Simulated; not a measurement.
Be2H2Br2 at 3 levels of theory: results, times and hardware

Be2H2Br2 has 6 atoms, and is taken here with a charge of −1 and with spin multiplicity 2. A run at the PBE0-D4/def2-TZVPD level (176 basis functions) finished in 11 s, on 4 threads of an Intel Xeon at 2.5 GHz, building on an earlier run. Every run below took under a minute.

Neighbour distances: Be–Br 2.18 Å, Be–H 1.33 Å. Single points, computed with an electronic-structure code. Settings: def2-TZVPD (176 functions); unrestricted; no search from other starts; started from an earlier run. Each one ran with 4 threads of an Intel Xeon at 2.5 GHz.

Method     Energy (hartree)  Wall time
PBE-D4     −5178.28577       6.0 s
r²SCAN-D4  −5179.07489       12 s
PBE0-D4    −5178.47712       11 s

No ratio to PBE-D4 is drawn for r²SCAN-D4 or PBE0-D4, because of a start from an earlier run. The highest filled level lies above zero in at least one run, where the extra charge is then held only by the finite basis.

The PBE0-D4 run was launched with:
    dft run in.yaml --threads 4 --pin off --events-out ev --progress --plain --max-ram 3916MiB

Times are wall-clock times, each measured once on a host shared with other jobs, which makes it rough. The times of the program are those of a development build of December 2026. The results hold for the settings shown, and need not be converged.
